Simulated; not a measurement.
# Zn3Se3 at 8 levels of theory: results, times and hardware

Zn3Se3 has 6 atoms, and is taken here as neutral and with spin multiplicity 1. A run at the RPA@PBE/def2-TZVP level (288 basis functions) needed 16 s, on 4 threads of an Arm Neoverse V2, building on an earlier run. Every run below took under a minute.

Neighbour distances: Zn–Se 2.31 Å, Zn–Zn 2.85 Å. Single points, computed with an electronic-structure code. Settings: no search from other starts. Each run used 4 threads of an Arm Neoverse V2.

| Method | Basis | Energy (hartree) | Correlation energy (hartree) | HOMO–LUMO gap (eV) | Wall time | Notes |
| --- | --- | --- | --- | --- | --- | --- |
| PBE-D4 | def2-TZVP (288 functions) | −12541.24021 | – | 2.84 | 7.5 s | started from an earlier run |
| B97M-V | def2-TZVP (288 functions) | −12540.71151 | – | 3.20 | 26 s | started from an earlier run |
| r²SCAN-D4 | def2-TZVP (288 functions) | −12543.04152 | – | 3.30 | 16 s | started from an earlier run |
| HF | STO-3G (108 functions) | −12392.66044 | – | 6.17 | 10 s |  |
| CAM-B3LYP-D4 | def2-TZVP (288 functions) | −12543.80937 | – | 6.65 | 19 s | started from an earlier run |
| PBE0-D4 | def2-TZVP (288 functions) | −12541.52374 | – | 4.62 | 22 s | started from an earlier run |
| MP2 | def2-TZVP (288 functions) | −12535.23700 | −2.04353 | – | 19 s | 54 frozen orbitals; started from an earlier run |
| RPA@PBE | def2-TZVP (288 functions) | −12535.72774 | −2.70542 | – | 16 s | 54 frozen orbitals; started from an earlier run |

No ratio to PBE-D4/def2-TZVP is drawn for the higher levels, because of a start from an earlier run.

The RPA@PBE/def2-TZVP run was launched with `dft run in.yaml --threads 4 --pin off --events-out ev --progress --plain --max-ram 4787MiB`.

Times are wall-clock times, each measured once on a host shared with other jobs, which makes it rough. The program was a development build of December 2026, and later builds may differ in speed. The results hold for the settings shown, and need not be converged.
